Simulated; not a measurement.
How long does CCSD(T) take for TiSiH6O4?

TiSiH6O4 has 12 atoms, and is taken here as neutral and with spin multiplicity 1. A run at the CCSD(T)/def2-TZVPP level (314 basis functions) finished in 13 s, on one NVIDIA H100 GPU and 4 threads of an AMD EPYC 7R13 (Zen 3).

Neighbour distances: Ti–O 1.80 Å, Si–O 1.63 Å, Si–H 1.49 Å, O–H 0.96 Å. The geometry need not be a minimum. Single points, computed with an electronic-structure code. Each one ran with one NVIDIA H100 GPU and 4 threads of an AMD EPYC 7R13 (Zen 3).

Method     Basis                       Energy (hartree)  Correlation energy (hartree)  HOMO–LUMO gap (eV)  Wall time  Notes
LDA        def2-TZVPP (314 functions)  −1438.53686       –                             –                   3.2 s
PBE-D4     def2-TZVPP (314 functions)  −1443.21688       –                             –                   5.5 s
B97M-V     def2-TZVPP (314 functions)  −1443.50975       –                             –                   4.0 s
r²SCAN-D4  def2-TZVPP (314 functions)  −1443.70086       –                             –                   3.0 s
B3LYP-D4   def2-TZVPP (314 functions)  −1443.94955       –                             –                   3.9 s
PBE0-D4    def2-TZVPP (314 functions)  −1443.24053       –                             7.21                2.9 s
ωB97M-V    def2-TZVPP (314 functions)  −1443.70470       –                             –                   6.0 s
PBE-QIDH   def2-TZVPP (314 functions)  −1442.99565       –                             –                   5.5 s      14 frozen orbitals
MP2        def2-QZVPP (571 functions)  −1442.38191       −1.64399                      –                   7.0 s      14 frozen orbitals
RPA@PBE    def2-TZVPP (314 functions)  −1442.93779       −2.38026                      –                   6.0 s      14 frozen orbitals
CCSD(T)    def2-TZVPP (314 functions)  −1442.30707       −1.60824                      –                   13 s       14 frozen orbitals

No ratio to PBE-D4/def2-TZVPP is drawn for the higher levels, because of different settings or a GPU on a shared host.

The CCSD(T)/def2-TZVPP run was launched with:
    dft run in.yaml --threads 4 --pin off --events-out ev --progress --plain --max-ram 66560MiB --backend cuda --devices 0, --max-vram 37GiB

Each time is the wall time of a single run on a host shared with other jobs, which makes it rough. Other jobs may have used the GPU too. The program was a development build of December 2026, and later builds may differ in speed. Unless noted, its times include a search for a lower state from other starts. The results hold for the settings shown, and need not be converged.
